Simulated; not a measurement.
# How long does PBE0 take for Li5N2?

Li5N2 has 7 atoms, and is taken here with a charge of −1 and with spin multiplicity 1. A run at the PBE0-D4/def2-TZVPD level (159 basis functions) finished in 1.6 s, on 4 threads of an Arm Neoverse V2, building on an earlier run. Every run below took under ten seconds.

Neighbour distances: N–N 1.46 Å, Li–N 1.68 to 1.85 Å, Li–Li 2.93 to 2.95 Å. Single points, run with an electronic-structure code. Settings: def2-TZVPD (159 functions); no search from other starts; started from an earlier run. Hardware for each run: 4 threads of an Arm Neoverse V2.
- PBE-D4: 1.5 s; energy −146.97782 hartree, HOMO–LUMO gap 0.30 eV
- r²SCAN-D4: 3.1 s; energy −147.11914 hartree, HOMO–LUMO gap 0.33 eV
- PBE0-D4: 1.6 s; energy −146.97576 hartree, HOMO–LUMO gap 0.81 eV

No ratio to PBE-D4 is drawn for r²SCAN-D4 or PBE0-D4, because of a start from an earlier run. The highest filled level lies above zero in at least one run, where the extra charge is then held only by the finite basis.

The PBE0-D4 run was launched with `dft run in.yaml --threads 4 --pin off --events-out ev --progress --plain --max-ram 3916MiB`.

Each time is the wall time of a single run on a shared host, where other jobs can slow it. The times of the program are those of a development build of December 2026. Results belong to these settings; their convergence is not shown here.
